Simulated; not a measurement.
# What PBE0 and PBE0-DH cost for C3H4MgO3

C3H4MgO3 has 11 atoms, and is taken here with a charge of −1 and with spin multiplicity 2. A run at the PBE0-DH/pcseg-2 level (255 basis functions) needed 2.1 min, on 4 threads of an Arm Neoverse V1.

Neighbour distances include: Mg–O 1.79 to 1.96 Å, C–O 1.26 Å, C–C 1.40 Å, O–H 0.95 Å. Single point, computed with an electronic-structure code. Settings: def2-SVPD (182 functions); unrestricted; no search from other starts. PBE0 took 7.5 s on 2 threads of an Intel Xeon Platinum 8488C (Sapphire Rapids). Result: energy −541.81752 hartree.

Another geometry was used too. Neighbour distances include: Mg–O 1.78 to 1.94 Å, C–O 1.26 Å, C–C 1.39 Å, O–H 0.95 Å. Single point with forces, run with an electronic-structure code. Settings: pcseg-2 (255 functions); unrestricted; no search from other starts. PBE0-DH (7 frozen orbitals) took 2.1 min on 4 threads of an Arm Neoverse V1. Result: energy −542.21626 hartree.

The PBE0-DH/pcseg-2 run was launched with `dft run in.yaml --threads 4 --pin off --events-out ev --progress --plain --max-ram 11315MiB`.

Each time is the wall time of a single run on a host shared with other jobs, which makes it rough. The times of the program are those of a development build of December 2026. The results hold for the settings shown, and need not be converged.
